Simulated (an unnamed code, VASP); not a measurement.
# Timings for Ca2H2Br2: PBE, HSE06 and more

The system is a slab of composition Ca2H2Br2. A run at the HSE06 level (6 atoms, 4×4×1 k mesh) took 2.6 min in VASP, on one NVIDIA H100 GPU and 1 MPI rank on an AMD EPYC 7R13 (Zen 3).

Cell: 6 atoms, edges of 3.730, 3.730 and 33.700 Å, angles of 90°. Single points with forces and stress, computed with VASP 6.6.1. Settings: plane waves to 520 eV with PAW (Br, Ca_sv, H); a 4×4×1 k mesh; no spin polarisation. Each one ran with one NVIDIA H100 GPU and 1 MPI rank on an AMD EPYC 7R13 (Zen 3).

| Method | Gap (eV) | Largest force (eV/Å) | Wall time | Notes |
| --- | --- | --- | --- | --- |
| HSE06 | 5.45 | 0.246 | 2.6 min | PRECFOCK = Fast; also fields on a grid |
| PBE0 | 6.21 | 0.244 | 1.7 min | PRECFOCK = Fast |

No cost ratio is given, since the runs differ in settings. The times of HSE06 and PBE0 include a first step with PBE, which took 23 s and 22 s.

Another structure of this composition, at the start: 6 atoms, edges of 3.858, 3.858 and 25.221 Å, angles of 90°. Relaxation of the atoms and part of the cell, run with the unnamed code. Settings: plane waves to 420 eV with PAW; a 9×9×1 k mesh; no spin polarisation. PBE-D3(BJ) result: gap 4.25 eV.

Each step of the HSE06 run was launched with `mpirun -np 1 vasp_std > vasp.out`.

Each time is the wall time of a single run on a host shared with other jobs, which makes it rough. Gaps lie between the cell's highest filled and lowest empty level on the k mesh. The results hold for the settings shown, and need not be converged.
